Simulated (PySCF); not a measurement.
What PBE and B3LYP cost for CH9OPSi2

CH9OPSi2 (SMILES [SiH3]CO[SiH2]P) has 14 atoms, and is taken here as neutral and with spin multiplicity 1. An NMR calculation at the B3LYP/pcSseg-1 level (151 basis functions) needed 13 s in PySCF, on 1 thread of an Arm Neoverse V2. Every run below took under a minute.

Neighbour distances include: Si–P 2.25 Å, Si–O 1.67 Å, Si–C 1.90 Å, C–O 1.41 Å. NMR calculations, computed with PySCF 2.14.0 (with in-house routines). Settings: pcSseg-1 (151 functions); density fitting.

Method  Mean C shielding (ppm)  Mean H shielding (ppm)  HOMO–LUMO gap (eV)  Wall time  Hardware
BP86    121.5                   27.44                   5.47                17 s       1 thread, Arm Neoverse V2
PBE     122.0                   27.36                   5.43                17 s       1 thread, Arm Neoverse V2
B3LYP   122.9                   27.75                   7.21                13 s       1 thread, Arm Neoverse V2
PBE0    129.6                   27.56                   7.60                15 s       1 thread, Arm Neoverse V1

With matching settings and hardware, B3LYP took about 0.73 times as long as PBE. A ratio under one can come from fewer iterations or a quieter host. No ratio to PBE is drawn for PBE0, since the runs differ in hardware.

Times are wall-clock times, each measured once on a shared host, where other jobs can slow it. Results belong to these settings; their convergence is not shown here.
